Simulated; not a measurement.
# What PBE and r²SCAN cost for LaNbF2

The system is a crystal of composition LaNbF2. A run at the r²SCAN level (4 atoms, 10×10×6 k mesh) took 90 s, on 1 thread of an Intel Xeon 6975P-C (Granite Rapids).

Starting cell: 4 atoms, space group C2/m, edges of 3.651, 3.651 and 6.906 Å, angles of 102.9°, 102.9° and 55.1°, 18.26 Å³ per atom. Relaxation of cell and atoms, run with an electronic-structure code. Settings: plane waves to 420 eV with PAW; a 7×7×3 k mesh; no spin polarisation. PBE took 28 s on 1 thread of an Intel Xeon 6975P-C (Granite Rapids). Result: relaxed volume 18.29 Å³/atom, no gap.

Another cell: 4 atoms, edges of 4.103, 4.103 and 6.032 Å, angles of 109.7°, 109.7° and 60°, 20.24 Å³ per atom. Single point with forces, stress and populations, run with an electronic-structure code. Settings: plane waves to 500 eV with PAW; a 10×10×6 k mesh; spin-polarised. r²SCAN took 90 s on 1 thread of an Intel Xeon 6975P-C (Granite Rapids). Result: no gap, pressure −0.3 GPa, largest force 0.080 eV/Å, net moment 2.60 μB.

The r²SCAN run was launched with `dft run input.yaml --threads 1 --pin off --max-ram 2560MiB --backend cpu --events-out ev --progress --plain --runs-dir out`.

Each time is the wall time of a single run on a shared host, where other jobs can slow it. The program was a development build of December 2026, and later builds may differ in speed. With spin, its times can include a search for a lower state. Some runs may not have reached the lowest state. Results belong to these settings; their convergence is not shown here.
